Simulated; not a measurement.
# Timings for CaTa7O19: PBEsol, HSE06 and more

The system is a supercell of composition CaTa7O19 with a charge of −1 per cell. A run at the HSE06 level (27 atoms, 1×1×1 shifted k mesh) finished in 31 s, on 8 threads of an AMD EPYC 7R43 (Zen 3), building on an earlier run.

Cell: 27 atoms, edges of 12.505, 6.727 and 13.272 Å, angles of 68.6°, 30.1° and 81.3°, 18.07 Å³ per atom. Single points with forces, computed with an electronic-structure code. Settings: a 1×1×1 shifted k mesh; no spin polarisation. Each one ran with 8 threads of an AMD EPYC 7R43 (Zen 3).

| Method | Basis | Gap (eV) | Largest force (eV/Å) | Wall time | Notes |
| --- | --- | --- | --- | --- | --- |
| PBEsol | PAW (an earlier set), 550 eV | 3.45 | 0.027 | 5.8 s |  |
| r²SCAN | PAW (an earlier set), 500 eV | 3.90 | 0.272 | 6.8 s |  |
| HSE06 | PAW (an earlier set), 420 eV | 4.94 | 0.605 | 31 s | started from an earlier run; also populations and analysis of states |

No ratio to PBEsol is drawn for r²SCAN or HSE06, since the runs differ in settings.

The HSE06 run was launched with `dft run input.yaml --threads 8 --pin off --max-ram 19783MiB --backend cpu --events-out ev --progress --plain --runs-dir out`.

Each time is the wall time of a single run on a shared host, where other jobs can slow it. The times of the program are those of a development build of December 2026. Gaps lie between the cell's highest filled and lowest empty level on the k mesh. The 1×1×1 mesh is coarse, and a denser one would cost more. Results belong to these settings; their convergence is not shown here.
